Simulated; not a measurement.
# How long does r²SCAN take for Ba3ZnTe4?

The system is a crystal of composition Ba3ZnTe4. A run at the r²SCAN level (8 atoms, 6×6×6 k mesh) took 50 s, on 2 threads of an Intel Xeon Platinum 8259CL (Cascade Lake). Every run below took under a minute.

Cell: 8 atoms, space group I4/mmm, edges of 8.278 Å, angles of 130.4°, 130.4° and 72.8°, 40.23 Å³ per atom. Single points with forces, stress and bands on a path, computed with an electronic-structure code. Settings: a 6×6×6 k mesh; no spin polarisation. Each run used 2 threads of an Intel Xeon Platinum 8259CL (Cascade Lake).
- PBE (plane waves to 420 eV with PAW): 25 s; gap 1.01 eV, pressure 0.2 GPa, largest force 0.084 eV/Å
- r²SCAN (plane waves to 500 eV with PAW): 50 s; gap 1.36 eV, pressure 0.0 GPa, largest force 0.000 eV/Å

No cost ratio is given, since the runs differ in settings.

The r²SCAN run was launched with `dft run input.yaml --threads 2 --pin off --max-ram 3686MiB --backend cpu --events-out ev --progress --plain --runs-dir out`.

Each time is the wall time of a single run on a host shared with other jobs, which makes it rough. The program was a development build of December 2026, and later builds may differ in speed. Gaps are read on the k mesh, which can miss the band edges. The results hold for the settings shown, and need not be converged.
